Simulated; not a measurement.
# CeAuIn at 2 levels of theory: results, times and hardware

The system is a crystal of composition CeAuIn. A run at the r²SCAN level (9 atoms, 4×4×6 k mesh) finished in 9.2 min, on 1 thread of an Arm Neoverse V1, building on an earlier run. Every run below took under ten minutes.

Cell: 9 atoms, space group P-62m, edges of 7.681, 7.681 and 4.247 Å, angles of 90°, 90° and 60°, 24.11 Å³ per atom. Single point with forces, stress, bands on a path, DOS, Bader charges, populations and fields on a grid, run with an electronic-structure code. Settings: plane waves to 500 eV with PAW; a 4×4×6 k mesh; no spin polarisation; started from an earlier run. r²SCAN took 9.2 min on 1 thread of an Arm Neoverse V1. Result: no gap, pressure 0.1 GPa, largest force 0.288 eV/Å.

Another cell: 9 atoms, space group P-62m, edges of 7.749, 7.749 and 4.284 Å, angles of 90°, 90° and 60°, 24.76 Å³ per atom. Single point with forces and stress, run with an electronic-structure code. Settings: plane waves to 420 eV with PAW; a 3×3×4 k mesh; no spin polarisation. PBE took 19 s on 1 thread of an Arm Neoverse V1. Result: no gap, pressure 0.1 GPa, largest force 0.305 eV/Å.

The r²SCAN run was launched with `dft run input.yaml --threads 1 --pin off --max-ram 2560MiB --backend cpu --events-out ev --progress --plain --runs-dir out`.

Each time is the wall time of a single run on a shared host, where other jobs can slow it. The times of the program are those of a development build of December 2026. Results belong to these settings; their convergence is not shown here.
